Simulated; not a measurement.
# The cost of calculations on C5H6BrFO

C5H6BrFO (SMILES CC(=O)C(=CBr)CF) has 14 atoms, and is taken here as neutral and with spin multiplicity 1. A run at the r²SCAN-D4/def2-SVP level (160 basis functions) finished in 3.6 s, on 4 threads of an Arm Neoverse V1. Every run below took under ten seconds.

Neighbour distances include: C–Br 1.87 Å, C–F 1.37 Å, C–O 1.21 Å, C–C 1.33 to 1.50 Å. Single points, computed with an electronic-structure code. Hardware for each run: 4 threads of an Arm Neoverse V1.

| Method | Basis | Energy (hartree) | Wall time | Notes |
| --- | --- | --- | --- | --- |
| r²SCAN-D4 | def2-SVP (160 functions) | −2942.54514 | 3.6 s | no search from other starts |
| HF | STO-3G (59 functions) | −2907.01222 | 0.38 s |  |

No ratio is drawn from the two times, since the runs differ in settings.

The r²SCAN-D4/def2-SVP run was launched with `dft run input.yaml --threads 4 --pin off --max-ram 7830MiB --events-out events.jsonl --progress --plain --runs-dir runs`.

Times are wall-clock times, each measured once on a shared host, where other jobs can slow it. The program was a development build of December 2026, and later builds may differ in speed. Unless noted, its times include a search for a lower state from other starts. Results belong to these settings; their convergence is not shown here.
